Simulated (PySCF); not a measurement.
# How long does PBE0 take for C6H9NO2?

C6H9NO2 (SMILES COC(=O)C1C=NCC1) has 18 atoms, and is taken here as neutral and with spin multiplicity 1. An NMR calculation at the PBE0/pcSseg-1 level (198 basis functions) finished in 25 s in PySCF, on 1 thread of an Arm Neoverse V2. Every run below took under a minute.

Neighbour distances: C–O 1.20 to 1.42 Å, C–N 1.25 to 1.44 Å, C–C 1.52 to 1.55 Å, C–H 1.08 to 1.09 Å. NMR calculations, run with PySCF 2.14.0 (with in-house routines). Settings: density fitting. Each one ran with 1 thread of an Arm Neoverse V2.
- PBE0 (pcSseg-1, 198 functions; also field gradients): 25 s; mean C shielding 94.6 ppm, mean H shielding 27.79 ppm, HOMO–LUMO gap 7.06 eV
- mPW1PW91 (pcSseg-0, 99 functions; continuum solvent, benzene): 9.3 s; mean C shielding 97.9 ppm, mean H shielding 28.99 ppm, HOMO–LUMO gap 6.92 eV

No cost ratio is given, since the runs differ in settings.

Each time is the wall time of a single run on a host shared with other jobs, which makes it rough. The results hold for the settings shown, and need not be converged.
